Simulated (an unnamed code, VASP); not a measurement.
# How long does r²SCAN take for SrSnI4?

The system is a crystal of composition SrSnI4. A relaxation of cell and atoms at the r²SCAN+rVV10 level (6 atoms, 4×4×4 k mesh) needed 3.9 min in the unnamed code, on 2 threads of an Arm Neoverse V1.

Starting cell: 6 atoms, space group I222, edges of 6.591 Å, angles of 108.1°, 111.8° and 108.6°, 36.69 Å³ per atom. Relaxation of cell and atoms, computed with the unnamed code. Settings: plane waves to 500 eV with PAW; a 4×4×4 k mesh; no spin polarisation. r²SCAN+rVV10 took 3.9 min on 2 threads of an Arm Neoverse V1. Result: relaxed volume 38.62 Å³/atom, gap 1.81 eV.

The cell is the same as at the start above. Single point with forces, stress and fields on a grid, computed with VASP 6.6.1. Settings: plane waves to 500 eV with PAW (I, Sn_d, Sr_sv); a 4×4×4 k mesh; no spin polarisation; PBEsol. Result: gap 1.37 eV, pressure 0.1 GPa.

The r²SCAN+rVV10 run was launched with `dft run input.yaml --threads 2 --pin off --max-ram 2211MiB --backend cpu --events-out ev --progress --plain --runs-dir out`.

Times are wall-clock times, each measured once on a shared host, where other jobs can slow it. The times of the unnamed code are those of a development build of December 2026. Gaps are read on the k mesh, which can miss the band edges. Results belong to these settings; their convergence is not shown here.
